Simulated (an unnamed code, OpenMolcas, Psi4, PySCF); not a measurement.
# CHP: results and run times by method

CHP has 3 atoms, and is taken here as neutral and with spin multiplicity 1. A run at the CCSD(T)/def2-QZVPP level (157 basis functions) took 15 s in the unnamed code, on 1 thread of an Arm Neoverse N1.

Neighbour distances: C–P 1.53 Å, C–H 1.07 Å. The geometry need not be a minimum. Single points, run with the unnamed code.

| Method | Basis | Energy (hartree) | Correlation energy (hartree) | HOMO–LUMO gap (eV) | Wall time | Hardware | Notes |
| --- | --- | --- | --- | --- | --- | --- | --- |
| PBE | 6-31G (24 functions) | −379.73255 | – | – | 0.51 s | 1 thread, Arm Neoverse V1 | unrestricted |
| r²SCAN | 6-31G (24 functions) | −379.88816 | – | – | 1.3 s | 1 thread, Arm Neoverse V1 | unrestricted |
| HF | def2-TZVP (74 functions) | −379.14879 | – | 12.52 | 0.33 s | 1 thread, Arm Neoverse V1 |  |
| B3LYP | 6-31G (24 functions) | −379.95782 | – | – | 0.65 s | 1 thread, Arm Neoverse V1 | unrestricted |
| PBE0 | 6-31G (24 functions) | −379.75583 | – | – | 0.36 s | 1 thread, Arm Neoverse V1 |  |
| ωB97M-V | 6-31G (24 functions) | −379.90199 | – | – | 2.5 s | 1 thread, Arm Neoverse V1 | unrestricted |
| B2PLYP | 6-31G (24 functions) | −379.74002 | – | – | 0.75 s | 1 thread, Arm Neoverse V1 | 6 frozen orbitals; unrestricted |
| MP2 | def2-mTZVP (44 functions) | −379.42927 | −0.29374 | – | 0.24 s | 1 thread, Arm Neoverse V1 | no frozen orbitals |
| RPA@PBE | 6-31G (24 functions) | −379.29439 | −0.25210 | – | 0.76 s | 1 thread, Arm Neoverse V1 | 6 frozen orbitals; unrestricted |
| MRCISD+Q(2,2) | 6-31G (24 functions) | −379.23234 | – | – | 0.45 s | 1 thread, Arm Neoverse V1 | frozen core |
| SC-NEVPT2(2,2) | 6-31G (24 functions) | −379.21967 | – | – | 0.33 s | 1 thread, Arm Neoverse V1 | frozen core |
| CCSD(T) | 6-31G (24 functions) | −379.23468 | −0.18107 | – | 0.27 s | 1 thread, Arm Neoverse V1 | 6 frozen orbitals |
| CCSD(T) | def2-QZVPP (157 functions) | −379.50942 | −0.34911 | – | 15 s | 1 thread, Arm Neoverse N1 | 6 frozen orbitals |
| BCCD(T) | 6-31G (24 functions) | −379.23470 | −0.18110 | – | 0.33 s | 1 thread, Arm Neoverse V1 | 6 frozen orbitals |
| CCSDT | 6-31G* (36 functions) | −379.38828 | −0.28340 | – | 58 s | 1 thread, Arm Neoverse V1 | no frozen orbitals; also forces |
| CCSDT(Q) | 6-31G (24 functions) | −379.23630 | −0.18269 | – | 0.87 s | 1 thread, Arm Neoverse V1 | 6 frozen orbitals |
| CCSDTQ | 6-31G (24 functions) | −379.23614 | −0.18254 | – | 7.0 s | 1 thread, Arm Neoverse V1 | 6 frozen orbitals |
| full CI | 6-31G (24 functions) | −379.23632 | – | – | 95 s | 1 thread, Arm Neoverse V1 | 6 frozen orbitals |

On like hardware and at like settings, full CI/6-31G took about 14 times as long as CCSDTQ/6-31G. CCSDTQ/6-31G lies 1.46 millihartree below CCSD(T)/6-31G.

Another geometry was used too. Neighbour distances: C–P 1.55 Å, C–H 1.06 Å. Single points, run with PySCF 2.14.0. Settings: STO-6G (15 functions). Hardware for each run: 1 thread of an Arm Neoverse V1.

| Method | Energy (hartree) | Correlation energy (hartree) | HOMO–LUMO gap (eV) | Dipole (D) | Notes |
| --- | --- | --- | --- | --- | --- |
| PBE | −378.44544 | – | 5.96 | 0.08 |  |
| r²SCAN | −378.62733 | – | 6.36 | 0.07 |  |
| PBE0 | −378.48268 | – | 8.25 | 0.03 |  |
| B2PLYP | −378.45932 | – | – | – | 6 frozen orbitals |
| MP2 | −377.95907 | −0.16850 | – | – | 6 frozen orbitals |
| CISD | −377.94438 | −0.15381 | – | – | 6 frozen orbitals |
| CCSD(T) | −377.96078 | −0.17021 | – | – | 6 frozen orbitals |
| CCSDT(Q) | −377.96398 | −0.17341 | – | – | 6 frozen orbitals |

No ratio to PBE is drawn for the higher levels, because of a very short run. CCSDT(Q) lies 3.20 millihartree below CCSD(T).

The geometry is the same as just above. Single points, run with OpenMolcas 26.06. Settings: STO-3G (15 functions). Each one ran with 1 thread of an Arm Neoverse V2.

| Method | Energy (hartree) | Correlation energy (hartree) | HOMO–LUMO gap (eV) | Dipole (D) | Notes |
| --- | --- | --- | --- | --- | --- |
| PBE | −375.42173 | – | 6.00 | 0.01 |  |
| r²SCAN | −375.60036 | – | 6.41 | 0.01 |  |
| HF | −374.79127 | – | 15.12 | 0.10 |  |
| PBE0 | −375.46632 | – | 8.29 | 0.05 |  |
| B2PLYP | −375.44374 | – | – | – | 6 frozen orbitals |
| MP2 | −374.95824 | −0.16697 | – | – | 6 frozen orbitals |
| CISD | −374.94401 | −0.15275 | – | – | 6 frozen orbitals |
| CCSD(T) | −374.96014 | −0.16888 | – | – | 6 frozen orbitals |

No ratio to PBE is drawn for the higher levels, because of a very short run. MP2 gives 99 % of the correlation energy of CCSD(T).

The geometry is the same as just above. Single points, run with Psi4 1.11.

| Method | Basis | Energy (hartree) | Correlation energy (hartree) | HOMO–LUMO gap (eV) | Dipole (D) | Hardware | Notes |
| --- | --- | --- | --- | --- | --- | --- | --- |
| ωB97X | cc-pVTZ (78 functions) | −379.99585 | – | 11.19 | 0.40 | 1 thread, Intel Xeon Platinum 8581C (Emerald Rapids) | also forces |
| MP2 | 6-311G** (50 functions) | −379.39274 | −0.25624 | – | – | 1 thread, Intel Xeon Platinum 8581C (Emerald Rapids) | 6 frozen orbitals |
| CCSD(T) | STO-3G (15 functions) | −374.96014 | −0.16888 | – | – | 1 thread, Intel Xeon 6975P-C (Granite Rapids) | 6 frozen orbitals |

No ratio to ωB97X/cc-pVTZ is drawn for MP2/6-311G** or CCSD(T)/STO-3G, since the runs differ in hardware or settings.

The CCSD(T)/def2-QZVPP run was launched with `dft run in.yaml --threads 1 --pin off --events-out ev --progress --plain --max-ram 2393MiB`.

Each time is the wall time of a single run on a host shared with other jobs, which makes it rough. The unnamed code was a development build of December 2026, and later builds may differ in speed. Unless noted, its times include a search for a lower state from other starts. Results belong to these settings; their convergence is not shown here.
